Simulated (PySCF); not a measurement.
# NdN3H6: results and run times by method

NdN3H6 has 10 atoms, and is taken here with a charge of −1 and with spin multiplicity 1. A run at the CAM-B3LYP level (103 basis functions) took 7.2 s in PySCF, on 2 threads of an Intel Xeon Platinum 8488C (Sapphire Rapids), building on an earlier run.

Neighbour distances: Nd–N 2.50 Å, N–H 1.03 Å. Single points with forces, computed with PySCF 2.14.0. Settings: Nd lcecp-0-SVP with ECP50, N def2-SVP, H def2-SVP (103 functions); density fitting; 4 f electrons in the core, outside the multiplicity; started from an earlier run. Each run used 2 threads of an Intel Xeon Platinum 8488C (Sapphire Rapids).

| Method | Energy (hartree) | HOMO–LUMO gap (eV) | Wall time |
| --- | --- | --- | --- |
| HF | −194.12264 | 7.71 | 2.3 s |
| CAM-B3LYP | −195.44362 | 4.92 | 7.2 s |

No cost ratio is given, because of a start from an earlier run.

The CAM-B3LYP run was launched with `OMP_NUM_THREADS=2 python run.py`.

Times are wall-clock times, each measured once on a shared host, where other jobs can slow it. Results belong to these settings; their convergence is not shown here.
